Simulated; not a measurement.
# C12H9NO2Te at 3 levels of theory: results, times and hardware

C12H9NO2Te (SMILES COC(=O)c1cc2[te]c3ccccc3c2[nH]1) has 25 atoms, and is taken here as neutral and with spin multiplicity 1. A run at the B2PLYP/def2-TZVP level (569 basis functions) took 16 s, on 8 threads of an Intel Xeon 6975P-C (Granite Rapids). Every run below took under a minute.

Neighbour distances include: C–Te 2.10 to 2.13 Å, C–O 1.23 to 1.43 Å, C–N 1.37 to 1.38 Å, C–C 1.40 to 1.46 Å. Single points, computed with an electronic-structure code. Settings: def2-TZVP (569 functions); core potential.
- PBE0-D4: 27 s on 8 threads of an Intel Xeon Platinum 8259CL (Cascade Lake); energy −935.45828 hartree
- B2PLYP (19 frozen orbitals; no search from other starts): 16 s on 8 threads of an Intel Xeon 6975P-C (Granite Rapids); energy −935.46571 hartree

No ratio is drawn from the two times, since the runs differ in hardware and settings.

Another geometry was used too. Neighbour distances include: C–Te 2.09 to 2.12 Å, C–O 1.21 to 1.42 Å, C–N 1.35 to 1.37 Å, C–C 1.38 to 1.45 Å. Single point, run with an electronic-structure code. Settings: def2-SVP (281 functions); no search from other starts; core potential. r²SCAN-D4 took 6.9 s on 8 threads of an Intel Xeon Platinum 8259CL (Cascade Lake). Result: energy −935.18995 hartree, HOMO–LUMO gap 3.09 eV.

The B2PLYP/def2-TZVP run was launched with `dft run input.yaml --threads 8 --pin off --max-ram 27840MiB --events-out events.jsonl --progress --plain --runs-dir runs`.

Each time is the wall time of a single run on a shared host, where other jobs can slow it. The program was a development build of December 2026, and later builds may differ in speed. Unless noted, its times include a search for a lower state from other starts. Results belong to these settings; their convergence is not shown here.
